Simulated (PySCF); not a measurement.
# C4H8O2 at 2 levels of theory: results, times and hardware

C4H8O2 (SMILES COCC1CO1) has 14 atoms, and is taken here as neutral and with spin multiplicity 1. A TDDFT calculation at the PBE0/def2-SVPD level (190 basis functions) finished in 16 s in PySCF, on 1 thread of an AMD EPYC 7B13 (Zen 3). Every run below took under a minute.

Neighbour distances: C–O 1.39 to 1.41 Å, C–C 1.46 to 1.51 Å, C–H 1.08 to 1.10 Å. TDDFT calculations with polarisability, run with PySCF 2.14.0 (with in-house routines). Settings: def2-SVPD (190 functions); density fitting.
- BHandHLYP (6 singlets and 5 triplets; Tamm–Dancoff): 21 s on 1 thread of an Intel Xeon 6975P-C (Granite Rapids); lowest singlet excitation 7.89 eV, HOMO–LUMO gap 10.49 eV
- PBE0 (6 singlets and 2 triplets): 16 s on 1 thread of an AMD EPYC 7B13 (Zen 3); lowest singlet excitation 7.15 eV, HOMO–LUMO gap 8.46 eV

No cost ratio is given, since the runs differ in hardware and settings.

Times are wall-clock times, each measured once on a host shared with other jobs, which makes it rough. The results hold for the settings shown, and need not be converged.
